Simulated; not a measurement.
C2H6BO at 6 levels of theory: results, times and hardware

C2H6BO (SMILES [CH2+]OBC) has 10 atoms, and is taken here with a charge of +1 and with spin multiplicity 1. A run at the CCSD(T)/def2-TZVPP level (208 basis functions) finished in 1.9 min, on 2 threads of an Intel Xeon at 2.5 GHz. Every run below took under five minutes.

Neighbour distances include: C–O 1.22 Å, B–O 1.41 Å, B–C 1.53 Å, C–H 1.09 to 1.10 Å. Single points, run with an electronic-structure code. Settings: def2-TZVPP (208 functions). Each one ran with 2 threads of an Intel Xeon at 2.5 GHz.

Method     Energy (hartree)  Correlation energy (hartree)  HOMO–LUMO gap (eV)  Wall time  Notes
PBE-D4     −179.43757        –                             –                   3.9 s
r²SCAN-D4  −179.56356        –                             –                   6.5 s
B3LYP-D4   −179.68943        –                             –                   5.5 s
PBE0-D4    −179.45394        –                             6.24                5.5 s
ωB97M-V    −179.58461        –                             –                   14 s
CCSD(T)    −179.29198        −0.70559                      –                   1.9 min    4 frozen orbitals

With matching settings and hardware, r²SCAN-D4 took about 1.7 times as long as PBE-D4, ωB97M-V about 3.5 times and CCSD(T) about 29 times.

The CCSD(T) run was launched with:
    dft run in.yaml --threads 2 --pin off --events-out ev --progress --plain --max-ram 4352MiB

Each time is the wall time of a single run on a host shared with other jobs, which makes it rough. The program was a development build of December 2026, and later builds may differ in speed. Unless noted, its times include a search for a lower state from other starts. Results belong to these settings; their convergence is not shown here.
